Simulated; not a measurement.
# How long does CCSD(T) take for GeSi2NH6Cl3?

GeSi2NH6Cl3 has 13 atoms, and is taken here as neutral and with spin multiplicity 1. A run at the CCSD(T)/def2-TZVPP level (373 basis functions) took 13 s, on one NVIDIA H100 GPU and 4 threads of an AMD EPYC 7R13 (Zen 3).

Neighbour distances: Ge–Cl 2.13 Å, Ge–N 1.80 Å, Si–N 1.75 Å, Si–H 1.48 to 1.49 Å. The geometry need not be a minimum. Single points, computed with an electronic-structure code. Each run used one NVIDIA H100 GPU and 4 threads of an AMD EPYC 7R13 (Zen 3).

| Method | Basis | Energy (hartree) | Correlation energy (hartree) | HOMO–LUMO gap (eV) | Wall time | Notes |
| --- | --- | --- | --- | --- | --- | --- |
| BLYP-D4 | def2-TZVPP (373 functions) | −4095.26973 | – | – | 2.3 s |  |
| PBE-D4 | def2-TZVPP (373 functions) | −4093.98453 | – | – | 2.4 s |  |
| B97M-V | def2-TZVPP (373 functions) | −4094.32953 | – | – | 3.5 s |  |
| r²SCAN-D4 | def2-TZVPP (373 functions) | −4095.05184 | – | – | 2.9 s |  |
| B3LYP-D4 | def2-TZVPP (373 functions) | −4095.38759 | – | – | 3.5 s |  |
| PBE0-D4 | def2-TZVPP (373 functions) | −4094.21665 | – | 6.67 | 2.7 s |  |
| ωB97M-V | def2-TZVPP (373 functions) | −4094.98167 | – | – | 5.5 s |  |
| B2PLYP | def2-TZVPP (373 functions) | −4094.18573 | – | – | 3.7 s | 35 frozen orbitals |
| MP2 | def2-QZVPP (676 functions) | −4091.69430 | −1.62545 | – | 6.0 s | 35 frozen orbitals |
| RPA@PBE | def2-TZVPP (373 functions) | −4091.96762 | −2.11394 | – | 4.8 s | 35 frozen orbitals |
| CCSD(T) | def2-TZVPP (373 functions) | −4091.37415 | −1.40629 | – | 13 s | 35 frozen orbitals |

No ratio to PBE-D4/def2-TZVPP is drawn for the higher levels, because of different settings or a GPU on a shared host.

The CCSD(T)/def2-TZVPP run was launched with `dft run in.yaml --threads 4 --pin off --events-out ev --progress --plain --max-ram 41984MiB --backend cuda --devices 0, --max-vram 37GiB`.

Times are wall-clock times, each measured once on a host shared with other jobs, which makes it rough. Other jobs may have used the GPU too. The program was a development build of December 2026, and later builds may differ in speed. Unless noted, its times include a search for a lower state from other starts. Results belong to these settings; their convergence is not shown here.
